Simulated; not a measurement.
# C5H9NOSi at 3 levels of theory: results, times and hardware

C5H9NOSi (SMILES COC1=CC=C[SiH]1N) has 17 atoms, and is taken here as neutral and with spin multiplicity 1. A run at the CCSD(T)/def2-SVP level (161 basis functions) finished in 2.3 min, on 2 threads of an Arm Neoverse V1.

Neighbour distances include: Si–N 1.73 Å, Si–C 1.87 to 1.92 Å, C–O 1.35 to 1.41 Å, C–C 1.36 to 1.48 Å. Single points, computed with an electronic-structure code. Hardware for each run: 2 threads of an Arm Neoverse V1.

| Method | Basis | Energy (hartree) | Correlation energy (hartree) | Wall time | Notes |
| --- | --- | --- | --- | --- | --- |
| MP2 | def2-TZVPP (385 functions) | −614.31415 | −1.36754 | 36 s | 12 frozen orbitals |
| CCSD(T) | def2-SVP (161 functions) | −613.68337 | −1.21477 | 2.3 min | 12 frozen orbitals |

No ratio is drawn from the two times, since the runs differ in settings.

Another geometry was used too. Neighbour distances include: Si–N 1.73 Å, Si–C 1.88 to 1.92 Å, C–O 1.36 to 1.41 Å, C–C 1.34 to 1.45 Å. Single point, computed with an electronic-structure code. Settings: def2-SVP (161 functions); no search from other starts. r²SCAN-D4 took 5.1 s on 2 threads of an Arm Neoverse V1. Result: energy −614.85049 hartree, HOMO–LUMO gap 3.11 eV.

The CCSD(T)/def2-SVP run was launched with `dft run input.yaml --threads 2 --pin off --max-ram 5220MiB --events-out events.jsonl --progress --plain --runs-dir runs`.

Each time is the wall time of a single run on a shared host, where other jobs can slow it. The times of the program are those of a development build of December 2026. Unless noted, its times include a search for a lower state from other starts. Results belong to these settings; their convergence is not shown here.
